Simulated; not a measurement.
# How long does CCSD(T) take for C5H9NO?

C5H9NO (SMILES C=C(C)C(O)C=N) has 16 atoms, and is taken here as neutral and with spin multiplicity 1. A run at the CCSD(T)/def2-SVP level (143 basis functions) needed 72 s, on 2 threads of an Arm Neoverse V1. Every run below took under five minutes.

Neighbour distances include: C–O 1.39 Å, C–N 1.27 Å, C–C 1.34 to 1.53 Å, O–H 0.98 Å. Single points, run with an electronic-structure code. Hardware for each run: 2 threads of an Arm Neoverse V1.

| Method | Basis | Energy (hartree) | Correlation energy (hartree) | Wall time | Notes |
| --- | --- | --- | --- | --- | --- |
| MP2 | def2-TZVPP (343 functions) | −325.24755 | −1.27190 | 21 s | 7 frozen orbitals |
| CCSD(T) | def2-SVP (143 functions) | −324.73884 | −1.13345 | 72 s | 7 frozen orbitals |

No ratio is drawn from the two times, since the runs differ in settings.

Another geometry was used too. Neighbour distances include: C–O 1.41 Å, C–N 1.26 Å, C–C 1.32 to 1.53 Å, O–H 0.97 Å. Single point, run with an electronic-structure code. Settings: def2-SVP (143 functions); no search from other starts. r²SCAN-D4 took 4.5 s on 2 threads of an Arm Neoverse V1. Result: energy −325.44516 hartree, HOMO–LUMO gap 4.86 eV.

The CCSD(T)/def2-SVP run was launched with `dft run input.yaml --threads 2 --pin off --max-ram 5220MiB --events-out events.jsonl --progress --plain --runs-dir runs`.

Each time is the wall time of a single run on a shared host, where other jobs can slow it. The times of the program are those of a development build of December 2026. Unless noted, its times include a search for a lower state from other starts. The results hold for the settings shown, and need not be converged.
